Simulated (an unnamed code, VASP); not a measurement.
# What r²SCAN cost for Ta9W

The system is a slab of composition Ta9W. A relaxation of the atoms at the r²SCAN level (10 atoms, 12×8×1 k mesh) finished in 3.1 min in the unnamed code, on 4 threads of an Intel Xeon Platinum 8488C (Sapphire Rapids).

Starting cell: 10 atoms, edges of 3.305, 4.674 and 21.348 Å, angles of 90°. Relaxation of the atoms, run with the unnamed code. Further output: fields on a grid. Settings: plane waves to 500 eV with PAW (an earlier set); a 12×8×1 k mesh; no spin polarisation. r²SCAN took 3.1 min on 4 threads of an Intel Xeon Platinum 8488C (Sapphire Rapids). Result: no gap.

Another structure of this composition, at the start: 10 atoms, edges of 3.319, 4.694 and 21.387 Å, angles of 90°. Relaxation of the atoms, computed with VASP 6.6.1. Settings: plane waves to 450 eV with PAW (Ta_pv, W_sv); a 10×8×1 k mesh; no spin polarisation; PBE. Result: no gap.

The r²SCAN run was launched with `dft run input.yaml --threads 4 --pin off --max-ram 10240MiB --backend cpu --events-out ev --progress --plain --runs-dir out`.

Times are wall-clock times, each measured once on a shared host, where other jobs can slow it. The unnamed code was a development build of December 2026, and later builds may differ in speed. The results hold for the settings shown, and need not be converged.
